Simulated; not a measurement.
# What r²SCAN and CCSD(T) cost for CH11Ge2NSi

CH11Ge2NSi (SMILES [CH3][GeH]([GeH3])[NH][SiH3]) has 16 atoms, and is taken here as neutral and with spin multiplicity 1. A run at the CCSD(T)/def2-SVP level (165 basis functions) finished in 53 s, on 4 threads of an Arm Neoverse V2. Every run below took under a minute.

Neighbour distances include: Ge–Ge 2.43 Å, Ge–N 1.85 Å, Ge–C 1.95 Å, Si–N 1.73 Å. Single points, computed with an electronic-structure code. Each run used 4 threads of an Arm Neoverse V2.

| Method | Basis | Energy (hartree) | Correlation energy (hartree) | Wall time | Notes |
| --- | --- | --- | --- | --- | --- |
| MP2 | def2-TZVPP (354 functions) | −4539.53121 | −1.04815 | 11 s | 25 frozen orbitals |
| CCSD(T) | def2-SVP (165 functions) | −4538.70907 | −0.97283 | 53 s | 25 frozen orbitals |

No ratio is drawn from the two times, since the runs differ in settings.

Another geometry was used too. Neighbour distances include: Ge–Ge 2.41 Å, Ge–N 1.83 Å, Ge–C 1.98 Å, Si–N 1.73 Å. Single point, computed with an electronic-structure code. Settings: def2-SVP (165 functions); no search from other starts. r²SCAN-D4 took 2.4 s on 4 threads of an Arm Neoverse V2. Result: energy −4542.22089 hartree.

The CCSD(T)/def2-SVP run was launched with `dft run input.yaml --threads 4 --pin off --max-ram 7830MiB --events-out events.jsonl --progress --plain --runs-dir runs`.

Each time is the wall time of a single run on a host shared with other jobs, which makes it rough. The times of the program are those of a development build of December 2026. Unless noted, its times include a search for a lower state from other starts. Results belong to these settings; their convergence is not shown here.
